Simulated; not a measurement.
Timings for Al2H5O3F: HF and PBE0

Al2H5O3F has 11 atoms, and is taken here as neutral and with spin multiplicity 1. A geometry optimisation at the PBE0-D4/def2-SVP level (117 basis functions) took 45 s, on 4 threads of an Intel Xeon Platinum 8259CL (Cascade Lake). Every run below took under a minute.

Neighbour distances at the start: Al–F 1.67 Å, Al–O 1.67 to 2.03 Å, Al–H 1.60 Å, O–H 0.96 to 0.98 Å. Geometry optimisation, run with an electronic-structure code. Settings: def2-SVP (117 functions). PBE0-D4 took 45 s on 4 threads of an Intel Xeon Platinum 8259CL (Cascade Lake). Result: energy −812.73071 hartree, dipole 0.83 D.

Neighbour distances at the start: Al–F 1.67 Å, Al–O 1.66 to 2.16 Å, Al–H 1.58 Å, O–H 0.94 to 0.97 Å. Geometry optimisation, computed with an electronic-structure code. Settings: def2-SVP (117 functions). HF took 20 s on 2 threads of an Arm Neoverse V1. Result: energy −810.70057 hartree, dipole 0.98 D.

The PBE0-D4 run was launched with:
    dft run input.yaml --threads 4 --pin off --max-ram 5120MiB --backend cpu --events-out ev --progress --plain --runs-dir out

Each time is the wall time of a single run on a shared host, where other jobs can slow it. The program was a development build of December 2026, and later builds may differ in speed. Unless noted, its times include a search for a lower state from other starts. Results belong to these settings; their convergence is not shown here.
